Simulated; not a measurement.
# The cost of calculations on AlBGeH4Cl2

AlBGeH4Cl2 has 9 atoms, and is taken here as neutral and with spin multiplicity 1. A run at the CCSD(T)/def2-SVP level (120 basis functions) finished in 8.4 s, on 2 threads of an Intel Xeon 6975P-C (Granite Rapids).

Neighbour distances include: Al–Ge 2.46 Å, B–Ge 1.98 Å, Al–Cl 2.09 to 2.10 Å, Ge–H 1.55 to 1.77 Å. Single points, computed with an electronic-structure code. Each one ran with 2 threads of an Intel Xeon 6975P-C (Granite Rapids).

| Method | Basis | Energy (hartree) | Correlation energy (hartree) | Wall time | Notes |
| --- | --- | --- | --- | --- | --- |
| MP2 | def2-TZVPP (261 functions) | −3264.27038 | −0.81949 | 7.5 s | 25 frozen orbitals |
| CCSD(T) | def2-SVP (120 functions) | −3263.47420 | −0.71523 | 8.4 s | 25 frozen orbitals |

No cost ratio is given, since the runs differ in settings.

The CCSD(T)/def2-SVP run was launched with `dft run input.yaml --threads 2 --pin off --max-ram 4350MiB --events-out events.jsonl --progress --plain --runs-dir runs`.

Times are wall-clock times, each measured once on a shared host, where other jobs can slow it. The program was a development build of December 2026, and later builds may differ in speed. Unless noted, its times include a search for a lower state from other starts. The results hold for the settings shown, and need not be converged.
